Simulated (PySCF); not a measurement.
# C5H9BO2 at 2 levels of theory: results, times and hardware

C5H9BO2 (SMILES C#CC(CC)B(O)O) has 17 atoms, and is taken here as neutral and with spin multiplicity 1. An NMR calculation at the B3LYP/pcSseg-1 level (181 basis functions) needed 21 s in PySCF, on 1 thread of an Arm Neoverse V2. Every run below took under a minute.

Neighbour distances include: B–O 1.36 Å, C–C 1.21 to 1.55 Å, B–C 1.60 Å, O–H 0.96 to 0.97 Å. NMR calculations, run with PySCF 2.14.0 (with in-house routines). Settings: pcSseg-1 (181 functions); density fitting. Each run used 1 thread of an Arm Neoverse V2.

| Method | Mean C shielding (ppm) | Mean H shielding (ppm) | HOMO–LUMO gap (eV) | Wall time | Notes |
| --- | --- | --- | --- | --- | --- |
| B3LYP | 132.9 | 29.20 | 8.01 | 21 s |  |
| PBE0 | 138.0 | 28.94 | 8.56 | 23 s | continuum solvent, chloroform |

No ratio is drawn from the two times, since the runs differ in settings.

Times are wall-clock times, each measured once on a host shared with other jobs, which makes it rough. The results hold for the settings shown, and need not be converged.
